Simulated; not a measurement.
# How long does CCSD(T) take for C3H7KO?

C3H7KO (SMILES CCC[O][K]) has 12 atoms, and is taken here as neutral and with spin multiplicity 1. A run at the CCSD(T)/def2-SVP level (115 basis functions) took 19 s, on 2 threads of an Arm Neoverse V2. Every run below took under a minute.

Neighbour distances: K–O 2.23 Å, C–O 1.36 Å, C–C 1.53 to 1.54 Å, C–H 1.10 to 1.13 Å. Single points, computed with an electronic-structure code. Each run used 2 threads of an Arm Neoverse V2.
- PBE0 (def2-TZVPD, 250 functions; also forces): 11 s; energy −793.37134 hartree, HOMO–LUMO gap 3.57 eV, dipole 8.91 D
- MP2 (def2-TZVPP, 255 functions; 9 frozen orbitals): 6.9 s; energy −792.71826 hartree, correlation energy −0.94320 hartree
- CCSD(T) (def2-SVP, 115 functions; 9 frozen orbitals): 19 s; energy −792.22616 hartree, correlation energy −0.74525 hartree

No ratio to PBE0/def2-TZVPD is drawn for MP2/def2-TZVPP or CCSD(T)/def2-SVP, since the runs differ in settings.

The CCSD(T)/def2-SVP run was launched with `dft run input.yaml --threads 2 --pin off --max-ram 4350MiB --events-out events.jsonl --progress --plain --runs-dir runs`.

Times are wall-clock times, each measured once on a shared host, where other jobs can slow it. The times of the program are those of a development build of December 2026. Unless noted, its times include a search for a lower state from other starts. The results hold for the settings shown, and need not be converged.
